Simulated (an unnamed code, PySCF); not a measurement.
# How long does CCSD(T) take for C3H9BO3Si?

C3H9BO3Si (SMILES [SiH3]OB1OCCCO1) has 17 atoms, and is taken here as neutral and with spin multiplicity 1. A run at the CCSD(T)/def2-SVP level (161 basis functions) finished in 77 s in the unnamed code, on 2 threads of an Intel Xeon at 2.7 GHz.

Neighbour distances include: Si–O 1.62 Å, C–O 1.41 Å, B–O 1.34 to 1.37 Å, C–C 1.53 Å. NMR calculations, computed with PySCF 2.14.0 (with in-house routines). Settings: pcSseg-1 (188 functions); density fitting. Each one ran with 1 thread of an Intel Xeon Platinum 8259CL (Cascade Lake).
- B97-D: mean C shielding 124.8 ppm, mean H shielding 27.83 ppm, HOMO–LUMO gap 6.71 eV
- BHandHLYP: mean C shielding 132.5 ppm, mean H shielding 28.09 ppm, HOMO–LUMO gap 11.38 eV

Another geometry was used too. Neighbour distances include: Si–O 1.67 Å, C–O 1.41 Å, B–O 1.36 to 1.37 Å, C–C 1.52 Å. Single points, computed with the unnamed code. Each run used 2 threads of an Intel Xeon at 2.7 GHz.
- MP2 (def2-TZVPP, 385 functions; 12 frozen orbitals): 21 s; energy −658.82875 hartree, correlation energy −1.41536 hartree
- CCSD(T) (def2-SVP, 161 functions; 12 frozen orbitals): 77 s; energy −658.11002 hartree, correlation energy −1.23312 hartree

No cost ratio is given, since the runs differ in settings.

Neighbour distances include: Si–O 1.62 Å, C–O 1.41 Å, B–O 1.34 to 1.37 Å, C–C 1.53 Å. Single point, run with the unnamed code. Settings: def2-SVP (161 functions); no search from other starts. r²SCAN-D4 took 3.6 s on 2 threads of an Intel Xeon at 2.7 GHz. Result: energy −659.33103 hartree.

The CCSD(T)/def2-SVP run was launched with `dft run input.yaml --threads 2 --pin off --max-ram 5220MiB --events-out events.jsonl --progress --plain --runs-dir runs`.

Times are wall-clock times, each measured once on a host shared with other jobs, which makes it rough. The times of the unnamed code are those of a development build of December 2026. Unless noted, its times include a search for a lower state from other starts. The results hold for the settings shown, and need not be converged.
